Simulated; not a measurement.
# BSiHF at 13 levels of theory: results, times and hardware

BSiHF has 4 atoms, and is taken here as neutral and with spin multiplicity 2. A run at the B2PLYP/def2-QZVPP level (214 basis functions) took 62 s, on 1 thread of an Arm Neoverse V2. Every run below took under five minutes.

Neighbour distances: Si–F 1.59 Å, B–Si 1.84 Å, Si–H 1.48 Å. Single points, run with an electronic-structure code. Each one ran with 1 thread of an Arm Neoverse V2.

| Method | Basis | Energy (hartree) | Correlation energy (hartree) | Wall time | Notes |
| --- | --- | --- | --- | --- | --- |
| BLYP | def2-QZVPP (214 functions) | −414.70796 | – | 52 s | unrestricted |
| PBE | def2-QZVPP (214 functions) | −414.43565 | – | 56 s | unrestricted |
| B97M-V | def2-QZVPP (214 functions) | −414.61840 | – | 4.8 min | unrestricted |
| r²SCAN | def2-QZVPP (214 functions) | −414.64091 | – | 1.7 min | unrestricted |
| HF | def2-QZVPP (214 functions) | −413.60223 | – | 38 s | unrestricted |
| B3LYP | def2-QZVPP (214 functions) | −414.74482 | – | 41 s | unrestricted |
| PBE0 | def2-QZVPP (214 functions) | −414.46461 | – | 44 s | unrestricted |
| ωB97M-V | def2-QZVPP (214 functions) | −414.65419 | – | 2.3 min | unrestricted |
| B2PLYP | def2-QZVPP (214 functions) | −414.52725 | – | 62 s | 7 frozen orbitals; unrestricted |
| MP2 | def2-SVP (51 functions) | −414.25383 | −0.30393 | 2.3 s | 7 frozen orbitals; unrestricted; scalar-relativistic |
| RPA@PBE | cc-pVDZ (51 functions) | −414.02051 | −0.53682 | 23 s | 7 frozen orbitals; unrestricted |
| CCSD(T) | cc-pVDZ (51 functions) | −413.86259 | −0.36652 | 14 s | 7 frozen orbitals; restricted open-shell; also forces |
| CCSDT(Q) | cc-pVDZ (51 functions) | −413.86520 | −0.36913 | 1.7 min | 7 frozen orbitals; restricted open-shell |

No ratio to PBE/def2-QZVPP is drawn for the higher levels, because of different settings or searches for a lower state. ⟨S²⟩ of the unrestricted determinant reaches 1.58, against 0.75 for a pure spin state. CCSDT(Q)/cc-pVDZ lies 2.61 millihartree below CCSD(T)/cc-pVDZ.

The B2PLYP/def2-QZVPP run was launched with `dft run in.yaml --threads 1 --pin off --events-out ev --progress --plain --max-ram 2393MiB`.

Times are wall-clock times, each measured once on a host shared with other jobs, which makes it rough. The times of the program are those of a development build of December 2026. Unless noted, its times include a search for a lower state from other starts. Results belong to these settings; their convergence is not shown here.
